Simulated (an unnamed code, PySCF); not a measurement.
# The cost of calculations on C4H7FO

C4H7FO (SMILES CCC(F)C=O) has 13 atoms, and is taken here as neutral and with spin multiplicity 1. A run at the CCSD(T)/def2-SVP level (119 basis functions) finished in 29 s in the unnamed code, on 2 threads of an Arm Neoverse V1.

Neighbour distances: C–F 1.39 Å, C–O 1.20 Å, C–C 1.52 to 1.53 Å, C–H 1.10 to 1.12 Å. Single points, computed with the unnamed code. Each one ran with 2 threads of an Arm Neoverse V1.

| Method | Basis | Energy (hartree) | Correlation energy (hartree) | Wall time | Notes |
| --- | --- | --- | --- | --- | --- |
| MP2 | def2-TZVPP (284 functions) | −331.12177 | −1.14932 | 11 s | 6 frozen orbitals |
| CCSD(T) | def2-SVP (119 functions) | −330.57866 | −0.99476 | 29 s | 6 frozen orbitals |

No cost ratio is given, since the runs differ in settings.

Another geometry was used too. Neighbour distances: C–F 1.38 Å, C–O 1.20 Å, C–C 1.51 to 1.54 Å, C–H 1.09 to 1.11 Å. NMR calculation, computed with PySCF 2.14.0 (with in-house routines). Settings: pcSseg-1 (137 functions); density fitting; PBE0. Result: mean C shielding 99.9 ppm, mean H shielding 28.64 ppm, HOMO–LUMO gap 6.56 eV.

Another geometry was used too. Neighbour distances: C–F 1.38 Å, C–O 1.20 Å, C–C 1.51 to 1.53 Å, C–H 1.09 to 1.11 Å. Single point, run with the unnamed code. Settings: def2-SVP (119 functions); no search from other starts. r²SCAN-D4 took 1.7 s on 2 threads of an Intel Xeon at 2.7 GHz. Result: energy −331.26132 hartree.

The CCSD(T)/def2-SVP run was launched with `dft run input.yaml --threads 2 --pin off --max-ram 5220MiB --events-out events.jsonl --progress --plain --runs-dir runs`.

Times are wall-clock times, each measured once on a host shared with other jobs, which makes it rough. The times of the unnamed code are those of a development build of December 2026. Unless noted, its times include a search for a lower state from other starts. The results hold for the settings shown, and need not be converged.
